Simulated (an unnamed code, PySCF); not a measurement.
What PBE cost for C5H10O2

C5H10O2 (SMILES CCCOC(C)=O) has 17 atoms, and is taken here as neutral and with spin multiplicity 1. An NMR calculation at the ωB97X-D/pcSseg-2 level (392 basis functions) finished in PySCF, on 2 threads of an AMD EPYC.

Neighbour distances: C–O 1.20 to 1.43 Å, C–C 1.50 to 1.52 Å, C–H 1.09 Å. Single points, run with the unnamed code. Settings: def2-TZVPP. Hardware for each run: 4 threads of an Intel Xeon at 2.5 GHz (Skylake/Cascade Lake).

Method     Energy (hartree)  Wall time  Notes
LDA        −344.24066        4.4 s
PBE-D4     −346.74151        7.6 s
r²SCAN-D4  −346.96788        13 s
B3LYP-D4   −347.18727        10 s
PBE0-D4    −346.76753        9.2 s
ωB97M-V    −347.01114        21 s
B2PLYP     −346.87678        22 s       7 frozen orbitals

On like hardware and at like settings, r²SCAN-D4 took about 1.7 times as long as PBE-D4, ωB97M-V about 2.8 times and B2PLYP about 3.0 times.

Neighbour distances: C–O 1.20 to 1.43 Å, C–C 1.50 to 1.52 Å, C–H 1.09 Å. NMR calculations, computed with PySCF 2.14.0 (with in-house routines). Settings: pcSseg-2 (392 functions); density fitting. Each one ran with 2 threads of an AMD EPYC.

Method   Mean C shielding (ppm)  Mean H shielding (ppm)  HOMO–LUMO gap (eV)
KT3      123.4                   29.65                   5.70
ωB97X-D  123.5                   29.67                   12.07

At the same numerical settings on the same kind of machine, ωB97X-D took about as long as KT3.

The B2PLYP/def2-TZVPP run was launched with:
    dft run input.yaml --threads 4 --pin off --max-ram 10240MiB --backend cpu --events-out ev --progress --plain --runs-dir out

Times are wall-clock times, each measured once on a shared host, where other jobs can slow it. The times of the unnamed code are those of a development build of December 2026. Unless noted, its times include a search for a lower state from other starts. Results belong to these settings; their convergence is not shown here.
